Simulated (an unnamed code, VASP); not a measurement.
W18S35: results and run times by method

The system is a supercell of composition W18S35. A run at the PBE0 level (53 atoms, 1×1×1 k mesh) took 13 min in VASP, on one NVIDIA H100 GPU and 4 MPI ranks on an AMD EPYC 7R13 (Zen 3).

Cell: 53 atoms, edges of 9.381, 9.381 and 12.165 Å, angles of 90°, 90° and 120°, 17.49 Å³ per atom. Single points with forces, stress and fields on a grid, run with VASP 6.6.1. Settings: plane waves to 400 eV with PAW (S, W_sv); a 1×1×1 k mesh; no spin polarisation.

Method  Gap (eV)  Pressure (GPa)  Largest force (eV/Å)  Wall time  Hardware                                              Notes
PBE     0.84      6.9             0.008                 5.2 min    1 MPI rank, Intel Xeon
PBE0    2.23      1.3             0.552                 13 min     1 × NVIDIA H100 + 4 MPI ranks, AMD EPYC 7R13 (Zen 3)  PRECFOCK = Fast

No ratio is drawn from the two times, since the runs differ in hardware and settings. The gap is 1.39 eV wider with PBE0 than with PBE. The time of PBE0 includes a first step with PBE, which took 3.3 min.

Cell: 53 atoms, edges of 9.381, 9.381 and 12.165 Å, angles of 90°, 90° and 120°, 17.49 Å³ per atom. Its atoms' positions may differ from those above. Single points with forces, computed with the unnamed code. Settings: a 1×1×1 shifted k mesh; no spin polarisation. Each run used one NVIDIA H100 GPU and 2 threads of an AMD EPYC 7R13 (Zen 3).

Method  Basis                         Gap (eV)  Largest force (eV/Å)
LDA     PAW (an earlier set), 420 eV  1.31      0.482
r²SCAN  PAW (an earlier set), 500 eV  1.48      0.309

Each step of the PBE0 run was launched with:
    mpirun -np 4 vasp_gam > vasp.out

Times are wall-clock times, each measured once on a shared host, where other jobs can slow it. Other jobs may have used the GPU too. The unnamed code was a development build of December 2026. Gaps lie between the cell's highest filled and lowest empty level on the k mesh. The 1×1×1 mesh is coarse, and a denser one would cost more. Results belong to these settings; their convergence is not shown here.
